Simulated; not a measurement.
The cost of calculations on GeSiH5SF

GeSiH5SF (SMILES F[SiH2][S][GeH3]) has 9 atoms, and is taken here as neutral and with spin multiplicity 1. A run at the CCSD(T)/def2-TZVPP level (233 basis functions) finished in 2.9 min, on 4 threads of an Arm Neoverse V1.

Neighbour distances include: Ge–S 2.24 Å, Si–S 2.11 Å, Si–F 1.60 Å, Ge–H 1.53 to 1.54 Å. Single points, run with an electronic-structure code. Each run used 4 threads of an Arm Neoverse V1.

Method     Basis                       Energy (hartree)  Correlation energy (hartree)  HOMO–LUMO gap (eV)  Dipole (D)  Wall time  Notes
LDA        def2-TZVPP (233 functions)  −2861.34655       –                             5.12                –           1.4 s
BLYP-D4    def2-TZVPP (233 functions)  −2867.75938       –                             5.20                –           2.3 s
B97M-V     def2-TZVPP (233 functions)  −2867.11751       –                             5.94                –           11 s
r²SCAN-D4  def2-TZVPP (233 functions)  −2867.61136       –                             5.87                1.41        6.5 s      also forces
HSE06-D4   def2-TZVPP (233 functions)  −2867.07912       –                             6.61                –           6.5 s
PBE0-D4    def2-TZVPP (233 functions)  −2867.09746       –                             7.38                –           5.5 s
ωB97X-V    def2-TZVPP (233 functions)  −2867.38403       –                             11.79               –           11 s
B2PLYP     def2-TZVPP (233 functions)  −2867.04098       –                             –                   –           8.1 s      20 frozen orbitals
MP2        def2-QZVPP (436 functions)  −2865.55757       −1.12446                      –                   –           28 s       20 frozen orbitals
RPA@PBE    def2-TZVPP (233 functions)  −2865.62426       −1.33257                      –                   –           5.5 s      20 frozen orbitals
CCSD(T)    def2-TZVPP (233 functions)  −2865.24640       −0.88100                      –                   –           2.9 min    20 frozen orbitals

On like hardware and at like settings, B2PLYP/def2-TZVPP took about 5.7 times as long as LDA/def2-TZVPP, RPA@PBE/def2-TZVPP about 3.9 times and CCSD(T)/def2-TZVPP about 120 times. No ratio to LDA/def2-TZVPP is drawn for r²SCAN-D4/def2-TZVPP or MP2/def2-QZVPP, since the runs differ in settings.

The CCSD(T)/def2-TZVPP run was launched with:
    dft run in.yaml --threads 4 --pin off --events-out ev --progress --plain --max-ram 10444MiB

Times are wall-clock times, each measured once on a host shared with other jobs, which makes it rough. The times of the program are those of a development build of December 2026. Unless noted, its times include a search for a lower state from other starts. The results hold for the settings shown, and need not be converged.
